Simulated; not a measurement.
# What PBE and r²SCAN cost for TiPbO4

The system is a crystal of composition TiPbO4. A run at the r²SCAN level (12 atoms, 6×6×4 k mesh) took 6.0 min, on 1 thread of an Intel Xeon Platinum 8375C (Ice Lake).

Cell: 12 atoms, space group Cmc2_1, edges of 4.888, 4.888 and 6.460 Å, angles of 90°, 90° and 91.7°, 12.86 Å³ per atom. Single points with forces and stress, computed with an electronic-structure code. Settings: no spin polarisation. Each one ran with 1 thread of an Intel Xeon Platinum 8375C (Ice Lake).
- PBE (plane waves to 420 eV with PAW; 4×4×2 mesh): 11 s; gap 0.95 eV, pressure 0.0 GPa, largest force 0.007 eV/Å
- r²SCAN (plane waves to 500 eV with PAW; 6×6×4 mesh; also bands on a path, DOS, populations and fields on a grid): 6.0 min; gap 1.33 eV, pressure −5.8 GPa, largest force 0.226 eV/Å

No ratio is drawn from the two times, since the runs differ in settings.

The r²SCAN run was launched with `dft run input.yaml --threads 1 --pin off --max-ram 2560MiB --backend cpu --events-out ev --progress --plain --runs-dir out`.

Each time is the wall time of a single run on a host shared with other jobs, which makes it rough. The program was a development build of December 2026, and later builds may differ in speed. Gaps are read on the k mesh, which can miss the band edges. Results belong to these settings; their convergence is not shown here.
